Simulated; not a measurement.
# AgNH2S at 2 levels of theory: results, times and hardware

AgNH2S has 5 atoms, and is taken here as neutral and with spin multiplicity 1. A run at the r²SCAN-D4/def2-SVP level (73 basis functions) needed 8.5 s, on 1 thread of an AMD EPYC (Zen 3). Every run below took under ten seconds.

Neighbour distances: N–S 1.45 Å, Ag–H 1.59 to 1.65 Å. No bond of normal length joins AgH2 and NS, which come within 2.10 Å. Single points, run with an electronic-structure code. Each run used 1 thread of an AMD EPYC (Zen 3).

| Method | Basis | Energy (hartree) | Wall time | Notes |
| --- | --- | --- | --- | --- |
| r²SCAN-D4 | def2-SVP (73 functions) | −600.76430 | 8.5 s | no search from other starts; core potential |
| HF | STO-3G (43 functions) | −5594.33739 | 7.0 s |  |

No ratio is drawn from the two times, since the runs differ in settings. A busy host probably lengthened the runs of r²SCAN-D4/def2-SVP and HF/STO-3G.

The r²SCAN-D4/def2-SVP run was launched with `dft run input.yaml --threads 1 --pin off --max-ram 2610MiB --events-out events.jsonl --progress --plain --runs-dir runs`.

Times are wall-clock times, each measured once on a shared host, where other jobs can slow it. The times of the program are those of a development build of December 2026. Unless noted, its times include a search for a lower state from other starts. Results belong to these settings; their convergence is not shown here.
